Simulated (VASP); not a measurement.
# Timings for KTi4Zn2: PBE and r²SCAN

The system is a crystal of composition KTi4Zn2. A run at the r²SCAN level (7 atoms, 8×8×4 k mesh) finished in 32 min in VASP, with 1 MPI rank on an AMD EPYC (Zen 5).

Cell: 7 atoms, space group Pmmm, edges of 3.832, 4.010 and 10.451 Å, angles of 90°, 22.94 Å³ per atom. Single points with forces and stress, computed with VASP 6.6.1. Settings: an 8×8×4 k mesh; no spin polarisation. Each one ran with 1 MPI rank on an AMD EPYC (Zen 5).

| Method | Basis | Gap (eV) | Pressure (GPa) | Largest force (eV/Å) | Wall time | Notes |
| --- | --- | --- | --- | --- | --- | --- |
| PBE | PAW (K_sv, Ti_sv, Zn), 500 eV | none | 0.0 | 0.014 | 8.6 min | also fields on a grid |
| r²SCAN | PAW (K_sv, Ti_sv, Zn), 550 eV | none | −0.9 | 0.095 | 32 min |  |

No ratio is drawn from the two times, since the runs differ in settings. The time of r²SCAN includes a first step with PBE, which took 8.8 min.

Each step of the r²SCAN run was launched with `mpirun -np 1 vasp_std > vasp.out`.

Each time is the wall time of a single run on a shared host, where other jobs can slow it. The results hold for the settings shown, and need not be converged.
